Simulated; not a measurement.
# Ge2Cl2 at 8 levels of theory: results, times and hardware

Ge2Cl2 has 4 atoms, and is taken here as neutral and with spin multiplicity 1. A run at the CCSD(T)/def2-TZVPP level (180 basis functions) finished in 50 s, on 4 threads of an Arm Neoverse V2, building on an earlier run. Every run below took under a minute.

Neighbour distances: Ge–Ge 2.53 Å, Ge–Cl 2.47 Å. Single points, computed with an electronic-structure code. Settings: no search from other starts; started from an earlier run. Hardware for each run: 4 threads of an Arm Neoverse V2.

| Method | Basis | Energy (hartree) | Correlation energy (hartree) | HOMO–LUMO gap (eV) | Dipole (D) | Wall time | Notes |
| --- | --- | --- | --- | --- | --- | --- | --- |
| PBE-D4 | def2-TZVP (170 functions) | −5073.53588 | – | 2.45 | – | 1.4 s |  |
| r²SCAN-D4 | def2-TZVP (170 functions) | −5074.43957 | – | 2.82 | 2.01 | 4.0 s | also forces |
| BHLYP-D4 | def2-TZVP (170 functions) | −5074.48450 | – | 5.78 | – | 3.3 s |  |
| PBE0-D4 | def2-TZVP (170 functions) | −5073.69990 | – | 4.15 | – | 3.0 s |  |
| ωB97X-V | def2-TZVP (170 functions) | −5073.98611 | – | 8.21 | – | 6.0 s |  |
| MP2 | def2-TZVP (170 functions) | −5070.65719 | −0.83145 | – | – | 2.0 s | 28 frozen orbitals |
| RPA@PBE | def2-TZVP (170 functions) | −5071.05067 | −1.30245 | – | – | 2.6 s | 28 frozen orbitals |
| CCSD(T) | def2-TZVPP (180 functions) | −5070.73166 | −0.90584 | – | – | 50 s | 28 frozen orbitals |

No ratio to PBE-D4/def2-TZVP is drawn for the higher levels, because of different settings or a start from an earlier run.

The CCSD(T)/def2-TZVPP run was launched with `dft run in.yaml --threads 4 --pin off --events-out ev --progress --plain --max-ram 4787MiB`.

Each time is the wall time of a single run on a shared host, where other jobs can slow it. The times of the program are those of a development build of December 2026. The results hold for the settings shown, and need not be converged.
